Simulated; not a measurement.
# How long does CCSD(T) take for C2H2NSi?

C2H2NSi has 6 atoms, and is taken here with a charge of +1 and with spin multiplicity 1. A run at the CCSD(T)/def2-TZVPP level (163 basis functions) needed 22 s, on 2 threads of an Arm Neoverse V2. Every run below took under a minute.

Neighbour distances include: Si–C 1.83 Å, C–N 1.31 to 1.32 Å, C–C 1.52 Å, Si–H 1.53 Å. Single points, run with an electronic-structure code. Settings: def2-TZVPP (163 functions). Each run used 2 threads of an Arm Neoverse V2.
- PBE-D4: 1.5 s; energy −420.91838 hartree
- r²SCAN-D4: 3.1 s; energy −421.11237 hartree
- B3LYP-D4: 2.1 s; energy −421.24540 hartree
- PBE0-D4: 1.9 s; energy −420.94063 hartree, HOMO–LUMO gap 4.98 eV
- ωB97M-V: 6.0 s; energy −421.16275 hartree
- CCSD(T) (8 frozen orbitals): 22 s; energy −420.49270 hartree, correlation energy −0.61434 hartree

With matching settings and hardware, r²SCAN-D4 took about 2.1 times as long as PBE-D4, ωB97M-V about 4.0 times and CCSD(T) about 14 times.

The CCSD(T) run was launched with `dft run in.yaml --threads 2 --pin off --events-out ev --progress --plain --max-ram 4352MiB`.

Each time is the wall time of a single run on a shared host, where other jobs can slow it. The times of the program are those of a development build of December 2026. Unless noted, its times include a search for a lower state from other starts. Results belong to these settings; their convergence is not shown here.
